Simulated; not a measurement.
# The cost of calculations on HfTi3

The system is a crystal of composition HfTi3. A relaxation of cell and atoms at the r²SCAN level (4 atoms, 6×6×4 k mesh) finished in 38 s, on 1 thread of a virtual AMD Turin (Zen 5). Every run below took under a minute.

Starting cell: 4 atoms, space group P6/mmm, edges of 4.366, 4.366 and 4.607 Å, angles of 90°, 90° and 120°, 19.01 Å³ per atom. Relaxations of cell and atoms, computed with an electronic-structure code. Settings: a 6×6×4 k mesh; no spin polarisation.

| Method | Basis | Relaxed volume (Å³/atom) | Gap (eV) | Wall time | Hardware |
| --- | --- | --- | --- | --- | --- |
| PBE | PAW, 420 eV | 24.44 | none | 37 s | 1 thread, Arm Neoverse V1 |
| r²SCAN | PAW, 500 eV | 23.99 | none | 38 s | 1 thread, virtual AMD Turin (Zen 5) |

No cost ratio is given, since the runs differ in hardware and settings.

The r²SCAN run was launched with `dft run input.yaml --threads 1 --pin off --max-ram 3072MiB --backend cpu --events-out ev --progress --plain --runs-dir out`.

Each time is the wall time of a single run on a shared host, where other jobs can slow it. The program was a development build of December 2026, and later builds may differ in speed. Results belong to these settings; their convergence is not shown here.
